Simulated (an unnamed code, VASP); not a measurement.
# The cost of calculations on Ti2SiN4

The system is a crystal of composition Ti2SiN4. A relaxation of cell and atoms at the r²SCAN+rVV10 level (7 atoms, 10×10×10 k mesh) finished in 2.8 h in VASP, with 1 MPI rank on an Intel Xeon.

Starting cell: 7 atoms, space group I4/mmm, edges of 5.765 Å, angles of 144.6°, 144.6° and 50.9°, 9.12 Å³ per atom. Relaxation of cell and atoms, computed with VASP 6.6.1. Settings: plane waves to 660 eV with PAW (N, Si, Ti_sv); a 10×10×10 k mesh; no spin polarisation. r²SCAN+rVV10 took 2.8 h with 1 MPI rank on an Intel Xeon. Result: relaxed volume 9.16 Å³/atom, no gap.

The time of r²SCAN+rVV10 includes a first relaxation with PBE, which took 40 min.

Starting cell: 7 atoms, space group P1, edges of 5.798, 5.753 and 5.812 Å, angles of 145°, 145° and 50.7°, 9.05 Å³ per atom. Relaxation of cell and atoms, computed with the unnamed code. Settings: plane waves to 420 eV with PAW; an 8×8×8 k mesh; no spin polarisation; PBEsol. Result: relaxed volume 9.25 Å³/atom, gap 1.01 eV.

Each step of the r²SCAN+rVV10 run was launched with `mpirun -np 1 vasp_std > vasp.out`.

Times are wall-clock times, each measured once on a shared host, where other jobs can slow it. Gaps are read on the k mesh, which can miss the band edges. Results belong to these settings; their convergence is not shown here.
